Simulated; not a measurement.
# How long does CCSD(T) take for CH8AlNSi?

CH8AlNSi (SMILES N[CH]([AlH2])[SiH3]) has 12 atoms, and is taken here as neutral and with spin multiplicity 1. A run at the CCSD(T)/def2-TZVPP level (258 basis functions) took 1.8 min, on 4 threads of an Arm Neoverse V1. Every run below took under five minutes.

Neighbour distances include: Si–C 1.88 Å, Al–C 1.96 Å, C–N 1.46 Å, Si–H 1.49 Å. Single points, computed with an electronic-structure code. Hardware for each run: 4 threads of an Arm Neoverse V1.

| Method | Basis | Energy (hartree) | Correlation energy (hartree) | HOMO–LUMO gap (eV) | Dipole (D) | Wall time | Notes |
| --- | --- | --- | --- | --- | --- | --- | --- |
| PBE-D4 | def2-TZVPP (258 functions) | −629.19585 | – | 3.28 | 1.87 | 3.0 s | also forces |
| r²SCAN-D4 | def2-TZVPP (258 functions) | −629.49809 | – | 3.89 | 1.88 | 6.0 s | also forces |
| B3LYP-D4 | def2-TZVPP (258 functions) | −629.67996 | – | 5.02 | 1.84 | 5.5 s | also forces |
| PBE0-D4 | def2-TZVPP (258 functions) | −629.26241 | – | 5.46 | – | 3.2 s |  |
| ωB97X-V | def2-TZVPP (258 functions) | −629.49875 | – | 9.79 | – | 8.0 s |  |
| B2PLYP | def2-TZVPP (258 functions) | −629.28484 | – | – | – | 6.0 s | 12 frozen orbitals |
| MP2 | def2-QZVPP (494 functions) | −628.51378 | −0.64531 | – | – | 28 s | 12 frozen orbitals |
| CCSD(T) | def2-TZVPP (258 functions) | −628.52872 | −0.68134 | – | – | 1.8 min | 12 frozen orbitals |

At the same numerical settings on the same kind of machine, r²SCAN-D4/def2-TZVPP took about 2.0 times as long as PBE-D4/def2-TZVPP, and B3LYP-D4/def2-TZVPP about 1.8 times. No ratio to PBE-D4/def2-TZVPP is drawn for the other higher levels, since the runs differ in settings.

The CCSD(T)/def2-TZVPP run was launched with `dft run in.yaml --threads 4 --pin off --events-out ev --progress --plain --max-ram 10444MiB`.

Each time is the wall time of a single run on a host shared with other jobs, which makes it rough. The program was a development build of December 2026, and later builds may differ in speed. Unless noted, its times include a search for a lower state from other starts. The results hold for the settings shown, and need not be converged.
